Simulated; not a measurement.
AlGeSbHF: results and run times by method

AlGeSbHF has 5 atoms, and is taken here as neutral and with spin multiplicity 1. A run at the r²SCAN-D4/def2-SVP level (95 basis functions) needed 2.6 s, on 1 thread of an Arm Neoverse V2. Every run below took under ten seconds.

Neighbour distances: Ge–Sb 2.57 Å, Al–Sb 2.53 Å, Al–F 1.66 Å, Ge–H 1.65 Å. Single points, computed with an electronic-structure code. Each one ran with 1 thread of an Arm Neoverse V2.

Method     Basis                    Energy (hartree)  HOMO–LUMO gap (eV)  Wall time  Notes
r²SCAN-D4  def2-SVP (95 functions)  −2659.79751       2.37                2.6 s      no search from other starts; core potential
HF         STO-3G (60 functions)    −8640.73516       –                   0.76 s

No ratio is drawn from the two times, since the runs differ in settings.

The r²SCAN-D4/def2-SVP run was launched with:
    dft run input.yaml --threads 1 --pin off --max-ram 2610MiB --events-out events.jsonl --progress --plain --runs-dir runs

Times are wall-clock times, each measured once on a shared host, where other jobs can slow it. The times of the program are those of a development build of December 2026. Unless noted, its times include a search for a lower state from other starts. Results belong to these settings; their convergence is not shown here.
